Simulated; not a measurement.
Timings for Si2H2TeF: HF and r²SCAN

Si2H2TeF has 6 atoms, and is taken here with a charge of +1 and with spin multiplicity 1. A run at the r²SCAN-D4/def2-SVP level (86 basis functions) took 1.4 s, on 1 thread of an Intel Xeon 6975P-C (Granite Rapids). Every run below took under ten seconds.

Neighbour distances include: Si–Te 2.48 Å, Si–Si 2.31 Å, Si–F 1.61 Å, Te–H 1.63 Å. Single points, computed with an electronic-structure code. Each one ran with 1 thread of an Intel Xeon 6975P-C (Granite Rapids).

Method     Basis                    Energy (hartree)  HOMO–LUMO gap (eV)  Wall time  Notes
r²SCAN-D4  def2-SVP (86 functions)  −947.50936        1.50                1.4 s      no search from other starts; core potential
HF         STO-3G (52 functions)    −7217.35433       –                   0.40 s

No ratio is drawn from the two times, since the runs differ in settings.

The r²SCAN-D4/def2-SVP run was launched with:
    dft run input.yaml --threads 1 --pin off --max-ram 2610MiB --events-out events.jsonl --progress --plain --runs-dir runs

Each time is the wall time of a single run on a shared host, where other jobs can slow it. The program was a development build of December 2026, and later builds may differ in speed. Unless noted, its times include a search for a lower state from other starts. The results hold for the settings shown, and need not be converged.
